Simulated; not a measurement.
The cost of calculations on K3OCl

The system is a crystal of composition K3OCl. A run at the HSE06 level (5 atoms, 4×4×4 k mesh) took 3.1 min, on 4 threads of an Arm Neoverse N1. Every run below took under ten minutes.

Cell: 5 atoms, space group Pm-3m, edges of 5.138 Å, angles of 90°, 27.13 Å³ per atom. Single points with forces and stress, run with an electronic-structure code. Settings: no spin polarisation. Hardware for each run: 4 threads of an Arm Neoverse N1.

Method                           Basis        k mesh  Gap (eV)  Pressure (GPa)  Wall time  Notes
PBE                              PAW, 420 eV  6×6×6   1.03      1.0             20 s       also bands on a path
r²SCAN                           PAW, 500 eV  4×4×4   1.42      0.0             11 s
HSE06                            PAW, 420 eV  4×4×4   2.25      0.4             3.1 min    also bands on a path and fields on a grid
PBE0                             PAW, 420 eV  4×4×4   2.98      0.4             3.2 min    also bands on a path
dielectric-dependent PBE hybrid  PAW, 420 eV  4×4×4   3.92      0.1             5.5 min    also bands on a path and fields on a grid

No ratio to PBE is drawn for the higher levels, since the runs differ in settings.

Starting cell: 5 atoms, edges of 5.221 Å, angles of 90°, 28.46 Å³ per atom. Relaxations of cell and atoms, computed with an electronic-structure code. Settings: a 4×4×4 k mesh; no spin polarisation. Hardware for each run: 4 threads of an Arm Neoverse N1.

Method  Basis        Relaxed volume (Å³/atom)  Gap (eV)  Wall time  Notes
LDA     PAW, 420 eV  24.92                     0.88      26 s
r²SCAN  PAW, 500 eV  27.13                     1.42      56 s       also fields on a grid

No cost ratio is given, since the runs differ in settings.

The HSE06 run was launched with:
    dft run input.yaml --threads 4 --pin off --max-ram 5529MiB --backend cpu --events-out ev --progress --plain --runs-dir out

Each time is the wall time of a single run on a host shared with other jobs, which makes it rough. The times of the program are those of a development build of December 2026. Gaps are read on the k mesh, which can miss the band edges. The results hold for the settings shown, and need not be converged.
